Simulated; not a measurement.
# How long does PBE0 take for Pb3?

Pb3 has 3 atoms, and is taken here as neutral and with spin multiplicity 3, which need not be its ground state. A run at the PBE0-D4/def2-TZVP level (150 basis functions) took 16 s, on 4 threads of an Arm Neoverse V1. Every run below took under a minute.

Neighbour distances: Pb–Pb 2.97 to 2.99 Å. Single points, computed with an electronic-structure code. Settings: def2-TZVP (150 functions); unrestricted; no search from other starts; core potential. Each run used 4 threads of an Arm Neoverse V1.

| Method | Energy (hartree) | Wall time | Notes |
| --- | --- | --- | --- |
| PBE-D4 | −578.77338 | 7.0 s | started from an earlier run |
| r²SCAN-D4 | −578.93723 | 23 s | started from an earlier run |
| PBE0-D4 | −578.66846 | 16 s |  |

No ratio to PBE-D4 is drawn for r²SCAN-D4 or PBE0-D4, because of different settings or a start from an earlier run.

The PBE0-D4 run was launched with `dft run in.yaml --threads 4 --pin off --events-out ev --progress --plain --max-ram 3916MiB`.

Each time is the wall time of a single run on a shared host, where other jobs can slow it. The times of the program are those of a development build of December 2026. The results hold for the settings shown, and need not be converged.
